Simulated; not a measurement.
# The cost of calculations on C5H4BrF2N

C5H4BrF2N (SMILES FC(F)c1[nH]ccc1Br) has 13 atoms, and is taken here as neutral and with spin multiplicity 3, which need not be its ground state. A run at the CCSD(T)/def2-SVP level (164 basis functions) finished in 9.8 min, on 4 threads of an Arm Neoverse V1.

Neighbour distances include: C–Br 1.86 Å, C–F 1.36 Å, C–N 1.41 Å, C–C 1.37 to 1.51 Å. Single points, run with an electronic-structure code. Settings: unrestricted. Each one ran with 4 threads of an Arm Neoverse V1.

| Method | Basis | Energy (hartree) | Correlation energy (hartree) | Wall time | Notes |
| --- | --- | --- | --- | --- | --- |
| MP2 | def2-TZVPP (352 functions) | −3019.17775 | −1.69473 | 47 s | 17 frozen orbitals |
| CCSD(T) | def2-SVP (164 functions) | −3018.09194 | −1.44934 | 9.8 min | 17 frozen orbitals |

No cost ratio is given, since the runs differ in settings. ⟨S²⟩ of the unrestricted determinant reaches 2.22, against 2.00 for a pure spin state.

The CCSD(T)/def2-SVP run was launched with `dft run input.yaml --threads 4 --pin off --max-ram 7830MiB --events-out events.jsonl --progress --plain --runs-dir runs`.

Times are wall-clock times, each measured once on a host shared with other jobs, which makes it rough. The program was a development build of December 2026, and later builds may differ in speed. Unless noted, its times include a search for a lower state from other starts. The results hold for the settings shown, and need not be converged.
